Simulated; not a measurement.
# The cost of calculations on NaAl15N15

The system is a supercell of composition NaAl15N15 with a charge of −1 per cell. A run at the HSE06 level (31 atoms, 1×1×1 shifted k mesh) finished in 6.9 s, on one NVIDIA H100 GPU and 2 threads of an AMD EPYC 7R13 (Zen 3), building on an earlier run. Every run below took under ten seconds.

Cell: 31 atoms, edges of 6.260, 6.260 and 10.035 Å, angles of 90°, 90° and 120°, 10.98 Å³ per atom. Single points with forces, run with an electronic-structure code. Settings: a 1×1×1 shifted k mesh; no spin polarisation. Each one ran with one NVIDIA H100 GPU and 2 threads of an AMD EPYC 7R13 (Zen 3).
- LDA (plane waves to 420 eV with PAW (an earlier set)): 4.6 s; gap 2.43 eV, largest force 0.245 eV/Å
- PBE (plane waves to 550 eV with PAW (an earlier set)): 3.6 s; gap 2.49 eV, largest force 0.025 eV/Å
- r²SCAN (plane waves to 500 eV with PAW (an earlier set)): 4.9 s; gap 2.87 eV, largest force 0.225 eV/Å
- HSE06 (plane waves to 420 eV with PAW (an earlier set); started from an earlier run; also populations and analysis of states): 6.9 s; gap 3.52 eV, largest force 0.253 eV/Å

No ratio to PBE is drawn for r²SCAN or HSE06, since the runs differ in settings. From LDA to HSE06 the gap goes from 2.43 to 3.52 eV.

Each time is the wall time of a single run on a shared host, where other jobs can slow it. Other jobs may have used the GPU too. The program was a development build of December 2026, and later builds may differ in speed. Gaps lie between the cell's highest filled and lowest empty level on the k mesh. The 1×1×1 mesh is coarse, and a denser one would cost more. Results belong to these settings; their convergence is not shown here.
